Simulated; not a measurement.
# What PBE and B3LYP cost for WH3OClF4

WH3OClF4 has 10 atoms, and is taken here as neutral and with spin multiplicity 1. A geometry optimisation at the B3LYP-D4/def2-SVP level (135 basis functions) took 58 s, on 4 threads of an Arm Neoverse V2. Every run below took under a minute.

Neighbour distances at the start include: W–Cl 2.32 Å, W–F 1.86 to 1.88 Å, W–O 1.92 Å, W–H 1.69 Å. No bond of normal length joins WH2OClF3 and HF, which come within 2.21 Å. Geometry optimisation, run with an electronic-structure code. Settings: def2-SVP (135 functions); core potential. B3LYP-D4 took 58 s on 4 threads of an Arm Neoverse V2. Result: energy −1003.41341 hartree, dipole 3.53 D.

Neighbour distances at the start include: W–Cl 2.37 Å, W–F 1.86 to 1.92 Å, W–O 1.89 Å, W–H 1.70 Å. No bond of normal length joins WH2OClF3 and HF, which come within 2.55 Å. Geometry optimisation, run with an electronic-structure code. Settings: def2-SVP (135 functions); core potential. PBE-D4 took 20 s on 4 threads of an Arm Neoverse V1. Result: energy −1002.79029 hartree, dipole 0.76 D.

The B3LYP-D4 run was launched with `dft run input.yaml --threads 4 --pin off --max-ram 5120MiB --backend cpu --events-out ev --progress --plain --runs-dir out`.

Times are wall-clock times, each measured once on a shared host, where other jobs can slow it. The times of the program are those of a development build of December 2026. Unless noted, its times include a search for a lower state from other starts. Results belong to these settings; their convergence is not shown here.
